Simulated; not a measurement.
# Timings for Ti3Ta5: PBE and r²SCAN

The system is a crystal of composition Ti3Ta5. A run at the r²SCAN level (8 atoms, 2×12×12 k mesh) needed 10 min, on 1 thread of an Intel Xeon Platinum 8259CL (Cascade Lake).

Cell: 8 atoms, space group Amm2, edges of 18.283, 2.892 and 2.892 Å, angles of 69.8°, 90° and 90°, 17.93 Å³ per atom. Single points with forces, stress, bands on a path, DOS, Bader charges, populations and fields on a grid, computed with an electronic-structure code. Settings: a 2×12×12 k mesh; no spin polarisation. Each run used 1 thread of an Intel Xeon Platinum 8259CL (Cascade Lake).

| Method | Basis | Gap (eV) | Pressure (GPa) | Largest force (eV/Å) | Wall time |
| --- | --- | --- | --- | --- | --- |
| PBE | PAW, 420 eV | none | 0.0 | 0.000 | 7.0 min |
| r²SCAN | PAW, 500 eV | none | −1.8 | 0.069 | 10 min |

No ratio is drawn from the two times, since the runs differ in settings.

The r²SCAN run was launched with `dft run input.yaml --threads 1 --pin off --max-ram 2560MiB --backend cpu --events-out ev --progress --plain --runs-dir out`.

Times are wall-clock times, each measured once on a host shared with other jobs, which makes it rough. The program was a development build of December 2026, and later builds may differ in speed. The results hold for the settings shown, and need not be converged.
